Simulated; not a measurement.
Li2MgCd at 2 levels of theory: results, times and hardware

The system is a crystal of composition Li2MgCd. A relaxation of cell and atoms at the r²SCAN level (4 atoms, 12×12×12 k mesh) finished in 65 s, on 1 thread of an Intel Xeon Platinum 8259CL (Cascade Lake). Every run below took under five minutes.

Starting cell: 4 atoms, space group F-43m, edges of 4.753 Å, angles of 60°, 18.99 Å³ per atom. Relaxations of cell and atoms, computed with an electronic-structure code. Settings: a 12×12×12 k mesh; no spin polarisation.

Method  Basis        Relaxed volume (Å³/atom)  Gap (eV)  Wall time  Hardware
PBE     PAW, 420 eV  19.54                     none      28 s       1 thread, Intel Xeon 6975P-C (Granite Rapids)
r²SCAN  PAW, 500 eV  19.25                     none      65 s       1 thread, Intel Xeon Platinum 8259CL (Cascade Lake)

No cost ratio is given, since the runs differ in hardware and settings.

The r²SCAN run was launched with:
    dft run input.yaml --threads 1 --pin off --max-ram 2560MiB --backend cpu --events-out ev --progress --plain --runs-dir out

Each time is the wall time of a single run on a shared host, where other jobs can slow it. The times of the program are those of a development build of December 2026. The results hold for the settings shown, and need not be converged.
